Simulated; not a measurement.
# What PBE and r²SCAN cost for Au5Ag

The system is a crystal of composition Au5Ag. A relaxation of cell and atoms at the r²SCAN level (6 atoms, 8×8×8 k mesh) took 2.7 min, on 1 thread of an AMD EPYC 9R45 (Zen 5).

Starting cell: 6 atoms, space group C2/m, edges of 5.047 Å, angles of 80.4°, 70.5° and 60°, 17.50 Å³ per atom. Relaxation of cell and atoms, run with an electronic-structure code. Settings: plane waves to 500 eV with PAW; an 8×8×8 k mesh; no spin polarisation. r²SCAN took 2.7 min on 1 thread of an AMD EPYC 9R45 (Zen 5). Result: relaxed volume 17.49 Å³/atom, no gap.

Starting cell: 6 atoms, space group C2/m, edges of 5.090 Å, angles of 80.4°, 70.5° and 60°, 17.95 Å³ per atom. Relaxation of cell and atoms, run with an electronic-structure code. Settings: plane waves to 420 eV with PAW; an 8×8×8 k mesh; no spin polarisation. PBE took 4.3 min on 1 thread of an Arm Neoverse V2. Result: relaxed volume 17.93 Å³/atom, no gap.

The r²SCAN run was launched with `dft run input.yaml --threads 1 --pin off --max-ram 2560MiB --backend cpu --events-out ev --progress --plain --runs-dir out`.

Each time is the wall time of a single run on a host shared with other jobs, which makes it rough. The times of the program are those of a development build of December 2026. The results hold for the settings shown, and need not be converged.
